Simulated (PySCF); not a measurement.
How long does TPSSh take for TlH6O3?

TlH6O3 has 10 atoms, and is taken here with a charge of +3 and with spin multiplicity 1. A run at the TPSSh level (98 basis functions) took 13 s in PySCF, on 2 threads of an Intel Xeon Platinum 8488C (Sapphire Rapids), building on an earlier run.

Neighbour distances: Tl–O 2.17 Å, O–H 0.99 Å. Single points with forces, computed with PySCF 2.14.0. Settings: Tl def2-SVP with ECP60, O def2-SVP, H def2-SVP (98 functions); density fitting; started from an earlier run. Each one ran with 2 threads of an Intel Xeon Platinum 8488C (Sapphire Rapids).

Method  Energy (hartree)  HOMO–LUMO gap (eV)  Wall time
BP86    −400.37155        2.11                8.5 s
TPSSh   −400.16718        3.43                13 s

No ratio is drawn from the two times, because of a start from an earlier run.

The TPSSh run was launched with:
    OMP_NUM_THREADS=2 python run.py

Times are wall-clock times, each measured once on a host shared with other jobs, which makes it rough. The results hold for the settings shown, and need not be converged.
